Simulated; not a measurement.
# Timings for C10H5O4Rh: PBE, PBE0 and more

C10H5O4Rh has 20 atoms, and is taken here with a charge of +1 and with spin multiplicity 2. A run at the PBE0-D4/def2-TZVP level (504 basis functions) needed 2.3 min, on 4 threads of an Intel Xeon 6975P-C (Granite Rapids).

Neighbour distances: Rh–C 1.94 to 2.13 Å, C–O 1.14 to 1.15 Å, C–C 1.40 to 1.41 Å, C–H 1.09 Å. Single points, run with an electronic-structure code. Settings: def2-TZVP (504 functions); unrestricted; no search from other starts; core potential. Each run used 4 threads of an Intel Xeon 6975P-C (Granite Rapids).
- PBE-D4 (started from an earlier run): 62 s; energy −794.87201 hartree
- r²SCAN-D4 (started from an earlier run): 2.0 min; energy −795.28613 hartree
- PBE0-D4: 2.3 min; energy −794.79448 hartree

No ratio to PBE-D4 is drawn for r²SCAN-D4 or PBE0-D4, because of different settings or a start from an earlier run.

The PBE0-D4 run was launched with `dft run in.yaml --threads 4 --pin off --events-out ev --progress --plain --max-ram 9574MiB`.

Each time is the wall time of a single run on a shared host, where other jobs can slow it. The times of the program are those of a development build of December 2026. The results hold for the settings shown, and need not be converged.
